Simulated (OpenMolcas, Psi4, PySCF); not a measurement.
The cost of calculations on C2H2ClO

C2H2ClO (SMILES [O-]C=CCl) has 6 atoms, and is taken here with a charge of −1 and with spin multiplicity 1. A run at the CCSD/6-31+G* level (80 basis functions) needed 21 s in PySCF, on 1 thread of an Intel Xeon at 2.7 GHz.

Neighbour distances: C–Cl 1.76 Å, C–O 1.26 Å, C–C 1.35 Å, C–H 1.08 to 1.12 Å. Single points, run with PySCF 2.14.0. Each one ran with 1 thread of an Intel Xeon at 2.7 GHz.

Method  Basis                        Energy (hartree)  Correlation energy (hartree)  HOMO–LUMO gap (eV)  Wall time  Notes
BLYP    aug-cc-pVDZ (114 functions)  −612.83207        –                             2.02                56 s       also forces
HF      def2-SVP (70 functions)      −610.96058        –                             13.04               5.7 s      also forces
B3LYP   6-31G* (68 functions)        −612.82232        –                             5.81                29 s       Cartesian functions; also forces
PBE0    def2-SVP (70 functions)      −612.24613        –                             6.82                22 s       also forces
CCSD    6-31+G* (80 functions)       −611.82158        −0.59796                      –                   21 s       8 frozen orbitals

At the same numerical settings on the same kind of machine, PBE0/def2-SVP took about 3.9 times as long as HF/def2-SVP. No ratio to HF/def2-SVP is drawn for B3LYP/6-31G* or CCSD/6-31+G*, since the runs differ in settings. The highest filled level lies above zero in at least one run, where the extra charge is then held only by the finite basis.

The geometry is the same as above. Single points, run with Psi4 1.11. Settings: def2-SVPD (106 functions). Hardware for each run: 1 thread of an Intel Xeon Platinum 8175M (Skylake).

Method  Energy (hartree)  HOMO–LUMO gap (eV)  Notes
ωB97X   −612.56457        8.84                also forces
B2PLYP  −612.31757        –                   8 frozen orbitals; density fitting for correlation

The geometry is the same as above. Single points, computed with OpenMolcas 26.06. Each run used 1 thread of an AMD EPYC 7R43 (Zen 3).

Method  Basis                        Energy (hartree)  Correlation energy (hartree)  HOMO–LUMO gap (eV)  Notes
BLYP    aug-cc-pVDZ (114 functions)  −612.83207        –                             2.02                also forces
HF      def2-SVP (70 functions)      −610.96058        –                             13.04               also forces
PBE0    def2-SVP (70 functions)      −612.24613        –                             6.82                also forces
CCSD    6-31+G* (80 functions)       −611.82158        −0.59796                      –                   8 frozen orbitals

The highest filled level lies above zero in at least one run, where the extra charge is then held only by the finite basis.

The CCSD/6-31+G* (PySCF) run was launched with:
    OMP_NUM_THREADS=1 python input.py

Times are wall-clock times, each measured once on a shared host, where other jobs can slow it. The results hold for the settings shown, and need not be converged.
